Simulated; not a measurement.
Timings for CH8AlSi2: r²SCAN and PBE0

CH8AlSi2 (SMILES [CH3][Al+][SiH2][SiH3]) has 12 atoms, and is taken here with a charge of +1 and with spin multiplicity 3, which need not be its ground state. A run at the PBE0/def2-TZVPD level (238 basis functions) finished in 58 s, on 2 threads of an Intel Xeon Platinum 8259CL (Cascade Lake). Every run below took under a minute.

Neighbour distances include: Si–Si 2.38 Å, Al–Si 2.47 Å, Al–C 1.94 Å, Si–H 1.49 to 1.50 Å. Single point, run with an electronic-structure code. Settings: def2-TZVPD (238 functions); unrestricted. PBE0 took 58 s on 2 threads of an Intel Xeon Platinum 8259CL (Cascade Lake). Result: energy −863.55417 hartree.

Another geometry was used too. Neighbour distances include: Si–Si 2.40 Å, Al–Si 2.43 Å, Al–C 1.97 Å, Si–H 1.46 to 1.50 Å. Single point, run with an electronic-structure code. Settings: def2-SVP (108 functions); unrestricted; no search from other starts. r²SCAN-D4 took 5.7 s on 2 threads of an Intel Xeon Platinum 8259CL (Cascade Lake). Result: energy −863.52049 hartree.

The PBE0/def2-TZVPD run was launched with:
    dft run input.yaml --threads 2 --pin off --max-ram 4350MiB --events-out events.jsonl --progress --plain --runs-dir runs

Times are wall-clock times, each measured once on a shared host, where other jobs can slow it. The program was a development build of December 2026, and later builds may differ in speed. Unless noted, its times include a search for a lower state from other starts. The results hold for the settings shown, and need not be converged.
